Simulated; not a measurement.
# Timings for C3H7LiSn: HF and r²SCAN

C3H7LiSn has 12 atoms, and is taken here as neutral and with spin multiplicity 1. A run at the r²SCAN-D4/def2-SVP level (112 basis functions) needed 2.4 s, on 2 threads of an Arm Neoverse V1. Every run below took under ten seconds.

Neighbour distances include: C–C 1.29 to 1.30 Å, Li–C 2.17 to 2.41 Å, Sn–H 1.87 to 1.89 Å, C–H 1.08 Å. No bond of normal length joins C3H5Li and SnH2, which come within 2.42 Å. Single points, computed with an electronic-structure code. Each one ran with 2 threads of an Arm Neoverse V1.
- r²SCAN-D4 (def2-SVP, 112 functions; no search from other starts; core potential): 2.4 s; energy −340.08045 hartree
- HF (STO-3G, 54 functions): 0.46 s; energy −6086.67404 hartree

No ratio is drawn from the two times, since the runs differ in settings.

The r²SCAN-D4/def2-SVP run was launched with `dft run input.yaml --threads 2 --pin off --max-ram 4350MiB --events-out events.jsonl --progress --plain --runs-dir runs`.

Times are wall-clock times, each measured once on a shared host, where other jobs can slow it. The times of the program are those of a development build of December 2026. Unless noted, its times include a search for a lower state from other starts. Results belong to these settings; their convergence is not shown here.
